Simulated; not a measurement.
# What PBEsol and r²SCAN cost for TiGeSe3

The system is a crystal of composition TiGeSe3. A relaxation of cell and atoms at the r²SCAN+rVV10 level (5 atoms, 4×4×4 k mesh) finished in 5.9 min, on 2 threads of an Intel Xeon at 2.5 GHz (Skylake/Cascade Lake).

Starting cell: 5 atoms, space group R3m, edges of 5.330 Å, angles of 86.3°, 30.10 Å³ per atom. Relaxation of cell and atoms, computed with an electronic-structure code. Settings: plane waves to 500 eV with PAW; a 4×4×4 k mesh; no spin polarisation. r²SCAN+rVV10 took 5.9 min on 2 threads of an Intel Xeon at 2.5 GHz (Skylake/Cascade Lake). Result: relaxed volume 30.85 Å³/atom, gap 0.23 eV.

Starting cell: 5 atoms, space group R3m, edges of 4.994 Å, angles of 89.8°, 24.91 Å³ per atom. Relaxation of cell and atoms, computed with an electronic-structure code. Settings: plane waves to 420 eV with PAW; a 4×4×4 k mesh; no spin polarisation. PBEsol took 4.7 min on 2 threads of an Intel Xeon at 2.5 GHz (Skylake/Cascade Lake). Result: relaxed volume 30.10 Å³/atom, gap 0.06 eV.

The r²SCAN+rVV10 run was launched with `dft run input.yaml --threads 2 --pin off --max-ram 2211MiB --backend cpu --events-out ev --progress --plain --runs-dir out`.

Times are wall-clock times, each measured once on a shared host, where other jobs can slow it. The program was a development build of December 2026, and later builds may differ in speed. Gaps are read on the k mesh, which can miss the band edges. Results belong to these settings; their convergence is not shown here.
